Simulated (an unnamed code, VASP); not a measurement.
# What HSE06 cost for K8Ta8O23

The system is a supercell of composition K8Ta8O23 with a charge of −1 per cell. A run at the HSE06 level (39 atoms, 1×1×1 shifted k mesh) finished in 14 s in the unnamed code, on one NVIDIA GB200 GPU and 8 threads of an Arm Neoverse V2.

Cell: 39 atoms, edges of 7.971 Å, angles of 90°, 12.99 Å³ per atom. Single point with forces, populations and analysis of states, computed with the unnamed code. Settings: plane waves to 420 eV with PAW; a 1×1×1 shifted k mesh; spin-polarised; symmetry off. HSE06 took 14 s on one NVIDIA GB200 GPU and 8 threads of an Arm Neoverse V2. Result: gap 0.53 eV, largest force 0.503 eV/Å, net moment 1.00 μB.

At one k point in this cell, the results of HSE06 may be off. The forces show that the atoms are well away from equilibrium.

The cell is the same as above. Single point with forces, stress and populations, run with VASP 6.6.1. Settings: plane waves to 520 eV with PAW (K_sv, O, Ta_pv); a 1×1×1 shifted k mesh; spin-polarised; symmetry off; PBEsol. Result: no gap, largest force 0.485 eV/Å.

The HSE06 run was launched with `dft run in.yaml --threads 8 --pin off --max-ram 118750MiB --runs-dir r --events-out ev --progress --plain --backend cuda --devices 0, --max-vram 170GiB`.

Times are wall-clock times, each measured once on a host shared with other jobs, which makes it rough. Other jobs may have used the GPU too. The unnamed code was a development build of December 2026, and later builds may differ in speed. With spin, its times can include a search for a lower state. Gaps lie between the cell's highest filled and lowest empty level on the k mesh. The 1×1×1 mesh is coarse, and a denser one would cost more. The results hold for the settings shown, and need not be converged.
